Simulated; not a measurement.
# CH5BMg at 6 levels of theory: results, times and hardware

CH5BMg (SMILES C[BH][MgH]) has 8 atoms, and is taken here as neutral and with spin multiplicity 1. A run at the CCSD(T)/def2-TZVPP level (164 basis functions) took 28 s, on 2 threads of an Arm Neoverse V2. Every run below took under a minute.

Neighbour distances include: Mg–B 2.30 Å, B–C 1.56 Å, Mg–H 1.72 Å, C–H 1.09 to 1.11 Å. Single points, computed with an electronic-structure code. Settings: def2-TZVPP (164 functions). Each run used 2 threads of an Arm Neoverse V2.
- PBE-D4: 1.4 s; energy −265.76619 hartree
- r²SCAN-D4: 3.0 s; energy −265.92146 hartree
- B3LYP-D4: 1.8 s; energy −266.03986 hartree
- PBE0-D4: 1.7 s; energy −265.80264 hartree, HOMO–LUMO gap 4.27 eV
- ωB97M-V: 6.5 s; energy −265.93652 hartree
- CCSD(T) (3 frozen orbitals): 28 s; energy −265.57475 hartree, correlation energy −0.54234 hartree

At the same numerical settings on the same kind of machine, r²SCAN-D4 took about 2.1 times as long as PBE-D4, ωB97M-V about 4.7 times and CCSD(T) about 20 times.

The CCSD(T) run was launched with `dft run in.yaml --threads 2 --pin off --events-out ev --progress --plain --max-ram 4352MiB`.

Times are wall-clock times, each measured once on a host shared with other jobs, which makes it rough. The program was a development build of December 2026, and later builds may differ in speed. Unless noted, its times include a search for a lower state from other starts. The results hold for the settings shown, and need not be converged.
